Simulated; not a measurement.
Timings for BPNH2F: HF and r²SCAN

BPNH2F (SMILES BF.N#P) has 6 atoms, and is taken here as neutral and with spin multiplicity 1. A run at the r²SCAN-D4/def2-SVP level (70 basis functions) finished in 3.0 s, on 1 thread of an AMD EPYC (Zen 3). Every run below took under ten seconds.

Neighbour distances: P–N 1.46 Å, B–F 1.31 Å, B–H 1.17 Å. No bond of normal length joins BH2F and PN, which come within 2.91 Å. Single points, computed with an electronic-structure code. Hardware for each run: 1 thread of an AMD EPYC (Zen 3).

Method     Basis                    Energy (hartree)  HOMO–LUMO gap (eV)  Wall time  Notes
r²SCAN-D4  def2-SVP (70 functions)  −521.60779        4.80                3.0 s      no search from other starts
HF         STO-3G (26 functions)    −514.19478        –                   0.56 s

No cost ratio is given, since the runs differ in settings.

The r²SCAN-D4/def2-SVP run was launched with:
    dft run input.yaml --threads 1 --pin off --max-ram 2610MiB --events-out events.jsonl --progress --plain --runs-dir runs

Each time is the wall time of a single run on a shared host, where other jobs can slow it. The program was a development build of December 2026, and later builds may differ in speed. Unless noted, its times include a search for a lower state from other starts. The results hold for the settings shown, and need not be converged.
